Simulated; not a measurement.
# What r²SCAN and CCSD(T) cost for C4H11NSi2

C4H11NSi2 (SMILES C#CC(C)[SiH2]N[SiH3]) has 18 atoms, and is taken here as neutral and with spin multiplicity 1. A run at the CCSD(T)/def2-SVP level (161 basis functions) needed 43 s, on 4 threads of an Arm Neoverse V1.

Neighbour distances include: Si–N 1.74 Å, Si–C 1.91 Å, C–C 1.21 to 1.54 Å, Si–H 1.49 to 1.50 Å. Single points, computed with an electronic-structure code. Hardware for each run: 4 threads of an Arm Neoverse V1.

| Method | Basis | Energy (hartree) | Correlation energy (hartree) | Wall time | Notes |
| --- | --- | --- | --- | --- | --- |
| MP2 | def2-TZVPP (393 functions) | −791.40127 | −1.11335 | 14 s | 15 frozen orbitals |
| CCSD(T) | def2-SVP (161 functions) | −790.85924 | −1.01892 | 43 s | 15 frozen orbitals |

No cost ratio is given, since the runs differ in settings.

Another geometry was used too. Neighbour distances include: Si–N 1.73 Å, Si–C 1.92 Å, C–C 1.20 to 1.53 Å, Si–H 1.46 to 1.47 Å. Single point, computed with an electronic-structure code. Settings: def2-SVP (161 functions); no search from other starts. r²SCAN-D4 took 2.6 s on 4 threads of an Arm Neoverse V1. Result: energy −792.22717 hartree.

The CCSD(T)/def2-SVP run was launched with `dft run input.yaml --threads 4 --pin off --max-ram 7830MiB --events-out events.jsonl --progress --plain --runs-dir runs`.

Each time is the wall time of a single run on a host shared with other jobs, which makes it rough. The times of the program are those of a development build of December 2026. Unless noted, its times include a search for a lower state from other starts. Results belong to these settings; their convergence is not shown here.
